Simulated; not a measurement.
# CHS2 at 6 levels of theory: results, times and hardware

CHS2 has 4 atoms, and is taken here as neutral and with spin multiplicity 2. A run at the CCSD(T)/def2-TZVPP level (129 basis functions) took 41 s, on 2 threads of an Arm Neoverse V2. Every run below took under a minute.

Neighbour distances: C–S 1.63 Å, C–H 1.11 Å. Single points, computed with an electronic-structure code. Settings: def2-TZVPP (129 functions); unrestricted. Hardware for each run: 2 threads of an Arm Neoverse V2.

| Method | Energy (hartree) | Correlation energy (hartree) | Wall time | Notes |
| --- | --- | --- | --- | --- |
| PBE-D4 | −834.69559 | – | 6.0 s |  |
| r²SCAN-D4 | −834.99888 | – | 8.5 s |  |
| B3LYP-D4 | −835.11103 | – | 4.2 s |  |
| PBE0-D4 | −834.74513 | – | 4.8 s |  |
| ωB97M-V | −834.99991 | – | 36 s |  |
| CCSD(T) | −834.02611 | −0.53892 | 41 s | 11 frozen orbitals |

No ratio to PBE-D4 is drawn for the higher levels, because of different settings or searches for a lower state. ⟨S²⟩ of the unrestricted determinant reaches 0.93, against 0.75 for a pure spin state. The T1 diagnostic reaches 0.054, so coupled cluster is less dependable here than usual.

The CCSD(T) run was launched with `dft run in.yaml --threads 2 --pin off --events-out ev --progress --plain --max-ram 4352MiB`.

Times are wall-clock times, each measured once on a shared host, where other jobs can slow it. The program was a development build of December 2026, and later builds may differ in speed. Unless noted, its times include a search for a lower state from other starts. The results hold for the settings shown, and need not be converged.
